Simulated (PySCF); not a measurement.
# What B97-2 and PBE0 cost for AlGeH3F

AlGeH3F has 6 atoms, and is taken here with a charge of +1 and with spin multiplicity 1. A run at the PBE0-D3(BJ)/aug-pcseg-1 level (113 basis functions) took 2.1 s in PySCF, on 1 thread of an Arm Neoverse V1. Every run below took under ten seconds.

Neighbour distances: Ge–F 1.91 Å, Al–F 1.88 Å, Ge–H 1.52 Å. Single points, computed with PySCF 2.14.0 (with in-house routines). Settings: density fitting. Each run used 1 thread of an Arm Neoverse V1.

| Method | Basis | Energy (hartree) | HOMO–LUMO gap (eV) | Wall time |
| --- | --- | --- | --- | --- |
| B97-2 | def2-TZVPD (164 functions) | −2421.43265 | 6.09 | 3.7 s |
| PBE0-D3(BJ) | aug-pcseg-1 (113 functions) | −2420.12326 | 6.31 | 2.1 s |
| ωB97X-D3(BJ) | def2-TZVP (134 functions) | −2420.89328 | 10.52 | 3.8 s |

No ratio to B97-2/def2-TZVPD is drawn for PBE0-D3(BJ)/aug-pcseg-1 or ωB97X-D3(BJ)/def2-TZVP, since the runs differ in settings.

Each time is the wall time of a single run on a host shared with other jobs, which makes it rough. Results belong to these settings; their convergence is not shown here.
